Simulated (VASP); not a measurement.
# SiSb2: results and run times by method

The system is a crystal of composition SiSb2. A run at the r²SCAN level (3 atoms, 9×9×9 k mesh) finished in 71 s in VASP, with 1 MPI rank on an Intel Xeon Platinum 8481C (Sapphire Rapids). Every run below took under five minutes.

Starting cell: 3 atoms, space group Fm-3m, edges of 4.831 Å, angles of 60°, 26.58 Å³ per atom. Relaxation of cell and atoms, computed with VASP 6.6.1. Settings: plane waves to 600 eV with PAW (Sb, Si); a 12×12×12 k mesh; no spin polarisation. PBE took 1.8 min with 1 MPI rank on an Intel Xeon Platinum 8259CL (Cascade Lake). Result: relaxed volume 26.19 Å³/atom, no gap.

Another cell: 3 atoms, space group Fm-3m, edges of 4.676 Å, angles of 60°, 24.09 Å³ per atom. Single point, computed with VASP 6.6.1. Settings: plane waves to 550 eV with PAW (Sb, Si); a 9×9×9 k mesh; no spin polarisation. r²SCAN took 71 s with 1 MPI rank on an Intel Xeon Platinum 8481C (Sapphire Rapids). Result: no gap, pressure 4.9 GPa.

The time of r²SCAN includes a first step with PBE, which took 17 s.

Each step of the r²SCAN run was launched with `mpirun -np 1 vasp_std > vasp.out`.

Each time is the wall time of a single run on a host shared with other jobs, which makes it rough. The results hold for the settings shown, and need not be converged.
